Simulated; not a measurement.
How long does CCSD(T) take for C2H5In?

C2H5In (SMILES C[CH2][In]) has 8 atoms, and is taken here as neutral and with spin multiplicity 1. A run at the CCSD(T)/def2-TZVP level (142 basis functions) finished in 1.7 min, on 1 thread of an AMD EPYC (Zen 3).

Neighbour distances: In–C 2.27 Å, C–C 1.53 Å, C–H 1.10 to 1.11 Å. Single points, computed with an electronic-structure code. Settings: core potential. Hardware for each run: 1 thread of an AMD EPYC (Zen 3).

Method   Basis                       Energy (hartree)  Correlation energy (hartree)  HOMO–LUMO gap (eV)  Dipole (D)  Wall time  Notes
PBE0     def2-TZVPD (175 functions)  −269.27124        –                             3.66                0.27        20 s       also forces
CCSD(T)  def2-TZVP (142 functions)   −268.53210        −0.66113                      –                   –           1.7 min    6 frozen orbitals

No cost ratio is given, since the runs differ in settings.

Another geometry was used too. Neighbour distances: In–C 2.34 Å, C–C 1.54 Å, C–H 1.09 to 1.10 Å. Single point, computed with an electronic-structure code. Settings: def2-SVP (79 functions); no search from other starts; core potential. r²SCAN-D4 took 5.4 s on 1 thread of an AMD EPYC (Zen 3). Result: energy −269.29181 hartree.

The CCSD(T)/def2-TZVP run was launched with:
    dft run input.yaml --threads 1 --pin off --max-ram 2610MiB --events-out events.jsonl --progress --plain --runs-dir runs

Each time is the wall time of a single run on a shared host, where other jobs can slow it. The program was a development build of December 2026, and later builds may differ in speed. Unless noted, its times include a search for a lower state from other starts. Results belong to these settings; their convergence is not shown here.
